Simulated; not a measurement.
The cost of calculations on Li16Nb16O47

The system is a supercell of composition Li16Nb16O47 with a charge of −1 per cell. A run at the HSE06 level (79 atoms, 1×1×1 k mesh) finished in 5.4 min, on 8 threads of an Arm Neoverse V2, building on an earlier run.

Cell: 79 atoms, edges of 11.101 Å, angles of 55.7°, 11.04 Å³ per atom. Single points with forces, computed with an electronic-structure code. Settings: spin-polarised; total moment held. Each run used 8 threads of an Arm Neoverse V2.

Method  Basis                         k mesh         Gap (eV)  Largest force (eV/Å)  Net moment (μB)  Wall time  Notes
PBE     PAW (an earlier set), 420 eV  2×2×2 shifted  0.10      0.357                 1.00             2.8 min    started from an earlier run; also populations, field gradients and analysis of states
r²SCAN  PAW (an earlier set), 500 eV  1×1×1          0.31      0.248                 1.00             50 s
HSE06   PAW (an earlier set), 420 eV  1×1×1          0.66      0.642                 1.00             5.4 min    started from an earlier run; also populations, field gradients and analysis of states

No ratio to PBE is drawn for r²SCAN or HSE06, since the runs differ in settings. At one k point in this cell, the results of HSE06 may be off.

The HSE06 run was launched with:
    dft run input.yaml --threads 8 --pin off --max-ram 19783MiB --backend cpu --events-out ev --progress --plain --runs-dir out

Each time is the wall time of a single run on a host shared with other jobs, which makes it rough. The times of the program are those of a development build of December 2026. With spin, its times can include a search for a lower state. Gaps lie between the cell's highest filled and lowest empty level on the k mesh. The 1×1×1 mesh is coarse, and a denser one would cost more. Results belong to these settings; their convergence is not shown here.
